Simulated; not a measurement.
# The cost of calculations on CH8AlNOSi

CH8AlNOSi (SMILES [NH2][AlH][O]C[SiH3]) has 13 atoms, and is taken here as neutral and with spin multiplicity 1. A run at the CCSD(T)/def2-TZVPP level (289 basis functions) finished in 64 s, on 4 threads of an AMD EPYC 9R45 (Zen 5). Every run below took under five minutes.

Neighbour distances include: Al–O 1.69 Å, Al–N 1.76 Å, Si–C 1.89 Å, C–O 1.40 Å. Single points, run with an electronic-structure code. Each one ran with 4 threads of an AMD EPYC 9R45 (Zen 5).

| Method | Basis | Energy (hartree) | Correlation energy (hartree) | HOMO–LUMO gap (eV) | Dipole (D) | Wall time | Notes |
| --- | --- | --- | --- | --- | --- | --- | --- |
| BLYP-D4 | def2-TZVPP (289 functions) | −704.93757 | – | 5.14 | – | 1.1 s |  |
| revPBE-D4 | def2-TZVPP (289 functions) | −704.82632 | – | 5.26 | – | 1.2 s |  |
| B97M-V | def2-TZVPP (289 functions) | −704.81308 | – | 5.67 | – | 3.8 s |  |
| r²SCAN-D4 | def2-TZVPP (289 functions) | −704.82892 | – | 5.87 | 1.87 | 2.0 s | also forces |
| HSE06-D4 | def2-TZVPP (289 functions) | −704.52299 | – | 6.60 | – | 1.6 s |  |
| PBE0-D4 | def2-TZVPP (289 functions) | −704.54543 | – | 7.37 | – | 1.6 s |  |
| r²SCANh-D4 | def2-TZVPP (289 functions) | −704.81646 | – | 6.65 | – | 2.0 s |  |
| PBE-QIDH | def2-TZVPP (289 functions) | −704.34431 | – | – | – | 2.6 s | 13 frozen orbitals |
| MP2 | def2-QZVPP (551 functions) | −703.77350 | −0.89316 | – | – | 10 s | 13 frozen orbitals |
| RPA@PBE | def2-TZVPP (289 functions) | −704.19874 | −1.40850 | – | – | 2.9 s | 13 frozen orbitals |
| CCSD(T) | def2-TZVPP (289 functions) | −703.76886 | −0.91377 | – | – | 64 s | 13 frozen orbitals |

At the same numerical settings on the same kind of machine, PBE-QIDH/def2-TZVPP took about 2.4 times as long as BLYP-D4/def2-TZVPP, RPA@PBE/def2-TZVPP about 2.6 times and CCSD(T)/def2-TZVPP about 58 times. No ratio to BLYP-D4/def2-TZVPP is drawn for r²SCAN-D4/def2-TZVPP or MP2/def2-QZVPP, since the runs differ in settings.

The CCSD(T)/def2-TZVPP run was launched with `dft run in.yaml --threads 4 --pin off --events-out ev --progress --plain --max-ram 10444MiB`.

Each time is the wall time of a single run on a shared host, where other jobs can slow it. The times of the program are those of a development build of December 2026. Unless noted, its times include a search for a lower state from other starts. The results hold for the settings shown, and need not be converged.
